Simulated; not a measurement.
# The cost of calculations on C7H13N

C7H13N (SMILES CCCCCCC#N) has 21 atoms, and is taken here as neutral and with spin multiplicity 1. A run at the CCSD(T)/cc-pVDZ level (169 basis functions) took 2.0 min, on 4 threads of an Intel Xeon at 2.5 GHz (Skylake/Cascade Lake). Every run below took under five minutes.

Neighbour distances: C–N 1.15 Å, C–C 1.46 to 1.54 Å, C–H 1.09 to 1.10 Å. Single points, run with an electronic-structure code. Each one ran with 4 threads of an Intel Xeon at 2.5 GHz (Skylake/Cascade Lake).

| Method | Basis | Energy (hartree) | Dipole (D) | Wall time | Notes |
| --- | --- | --- | --- | --- | --- |
| PBE-D4 | def2-TZVPP | −329.00473 | 3.98 | 16 s | also forces |
| r²SCAN-D4 | def2-TZVPP | −329.24097 | 4.10 | 24 s | also forces |
| B3LYP-D4 | def2-TZVPP | −329.48049 | 4.05 | 34 s | also forces |
| PBE0-D4 | def2-TZVPP | −329.04983 | 4.07 | 36 s | also forces |
| ωB97M-V | def2-TZVPP | −329.27849 | 4.04 | 56 s | also forces |
| B2PLYP | def2-TZVPP | −329.14226 | – | 38 s |  |
| MP2 | cc-pVTZ-DK (414 functions) | −328.73063 | – | 32 s | scalar-relativistic |
| CCSD(T) | cc-pVDZ (169 functions) | −328.38945 | – | 2.0 min |  |

At the same numerical settings on the same kind of machine, r²SCAN-D4/def2-TZVPP took about 1.5 times as long as PBE-D4/def2-TZVPP, and ωB97M-V/def2-TZVPP about 3.6 times. No ratio to PBE-D4/def2-TZVPP is drawn for B2PLYP/def2-TZVPP, MP2/cc-pVTZ-DK or CCSD(T)/cc-pVDZ, since the runs differ in settings.

The CCSD(T)/cc-pVDZ run was launched with `dft run input.yaml --threads 4 --pin off --max-ram 11264MiB --backend cpu --events-out ev --progress --plain --runs-dir out`.

Each time is the wall time of a single run on a shared host, where other jobs can slow it. The program was a development build of December 2026, and later builds may differ in speed. Unless noted, its times include a search for a lower state from other starts. Results belong to these settings; their convergence is not shown here.
